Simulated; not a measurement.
C2H9NSi2 at 2 levels of theory: results, times and hardware

C2H9NSi2 (SMILES [SiH3]C1C[SiH2]N1) has 14 atoms, and is taken here as neutral and with spin multiplicity 1. A run at the r²SCAN-D4/def2-SVP level (123 basis functions) finished in 3.3 s, on 2 threads of an Intel Xeon at 2.7 GHz.

Neighbour distances include: Si–N 1.71 Å, Si–C 1.90 to 1.91 Å, C–N 1.46 Å, C–C 1.54 Å. Single points, computed with an electronic-structure code. Each run used 2 threads of an Intel Xeon at 2.7 GHz.

Method     Basis                     Energy (hartree)  Wall time  Notes
r²SCAN-D4  def2-SVP (123 functions)  −714.92306        3.3 s      no search from other starts
HF         STO-3G (42 functions)     −705.00102        0.36 s

No ratio is drawn from the two times, since the runs differ in settings.

The r²SCAN-D4/def2-SVP run was launched with:
    dft run input.yaml --threads 2 --pin off --max-ram 4350MiB --events-out events.jsonl --progress --plain --runs-dir runs

Times are wall-clock times, each measured once on a host shared with other jobs, which makes it rough. The program was a development build of December 2026, and later builds may differ in speed. Unless noted, its times include a search for a lower state from other starts. Results belong to these settings; their convergence is not shown here.
